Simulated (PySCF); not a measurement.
# C4H10FSi: results and run times by method

C4H10FSi has 16 atoms, and is taken here with a charge of +1 and with spin multiplicity 1. An NMR calculation at the PBE0/pcSseg-1 level (159 basis functions) needed 22 s in PySCF, on 1 thread of an Arm Neoverse V2.

Neighbour distances include: Si–F 1.89 Å, Si–C 1.83 to 1.89 Å, C–F 1.54 Å, C–C 1.50 Å. NMR calculations, computed with PySCF 2.14.0 (with in-house routines). Settings: density fitting. Each one ran with 1 thread of an Arm Neoverse V2.

| Method | Basis | Mean C shielding (ppm) | Mean H shielding (ppm) | HOMO–LUMO gap (eV) | Wall time | Notes |
| --- | --- | --- | --- | --- | --- | --- |
| CAM-B3LYP | pcSseg-2 (363 functions) | 140.6 | 28.46 | 10.75 | 97 s |  |
| PBE0 | pcSseg-1 (159 functions) | 143.1 | 28.31 | 8.31 | 22 s | also field gradients and fields on a grid |

No ratio is drawn from the two times, since the runs differ in settings.

Times are wall-clock times, each measured once on a host shared with other jobs, which makes it rough. Results belong to these settings; their convergence is not shown here.
